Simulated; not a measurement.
C2H8ClGa at 2 levels of theory: results, times and hardware

C2H8ClGa has 12 atoms, and is taken here as neutral and with spin multiplicity 1. A geometry optimisation at the B3LYP/def2-SVP level (118 basis functions) took 62 s, on 2 threads of an Arm Neoverse V2. Every run below took under five minutes.

Neighbour distances at the start: Ga–Cl 2.19 Å, Ga–C 1.97 Å, Ga–H 1.54 Å, C–H 1.09 to 1.10 Å. No bond of normal length joins CH4ClGa and CH4, which come within 1.93 Å. Geometry optimisation, computed with an electronic-structure code. Settings: def2-SVP (118 functions). B3LYP took 62 s on 2 threads of an Arm Neoverse V2. Result: energy −2465.75356 hartree, dipole 2.44 D.

Neighbour distances at the start: Ga–Cl 2.18 Å, Ga–C 1.96 Å, Ga–H 1.54 Å, C–H 1.09 to 1.11 Å. No bond of normal length joins CH4ClGa and CH4, which come within 1.93 Å. Geometry optimisation, computed with an electronic-structure code. Settings: def2-SVP (118 functions). PBE-D4 took 38 s on 2 threads of an Intel Xeon Platinum 8488C (Sapphire Rapids). Result: energy −2465.07875 hartree, dipole 2.53 D.

The B3LYP run was launched with:
    dft run input.yaml --threads 2 --pin off --max-ram 3072MiB --backend cpu --events-out ev --progress --plain --runs-dir out

Each time is the wall time of a single run on a host shared with other jobs, which makes it rough. The times of the program are those of a development build of December 2026. Unless noted, its times include a search for a lower state from other starts. The results hold for the settings shown, and need not be converged.
